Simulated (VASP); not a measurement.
# The cost of calculations on Be2Rh

The system is a crystal of composition Be2Rh. A relaxation of cell and atoms at the r²SCAN level (3 atoms, 8×8×8 k mesh) took 2.7 min in VASP, with 1 MPI rank on an Intel Xeon. Every run below took under five minutes.

Starting cell: 3 atoms, space group Fm-3m, edges of 3.649 Å, angles of 60°, 11.45 Å³ per atom. Relaxations of cell and atoms, run with VASP 6.6.1. Settings: no spin polarisation. Each one ran with 1 MPI rank on an Intel Xeon.
- PBE (plane waves to 600 eV with PAW (Be, Rh_pv); 14×14×14 mesh): 81 s; relaxed volume 12.06 Å³/atom, no gap
- r²SCAN (plane waves to 660 eV with PAW (Be, Rh_pv); 8×8×8 mesh): 2.7 min; relaxed volume 11.91 Å³/atom, no gap

No cost ratio is given, since the runs differ in settings. The time of r²SCAN includes a first relaxation with PBE, which took 38 s.

Each step of the r²SCAN run was launched with `mpirun -np 1 vasp_std > vasp.out`.

Times are wall-clock times, each measured once on a shared host, where other jobs can slow it. The results hold for the settings shown, and need not be converged.
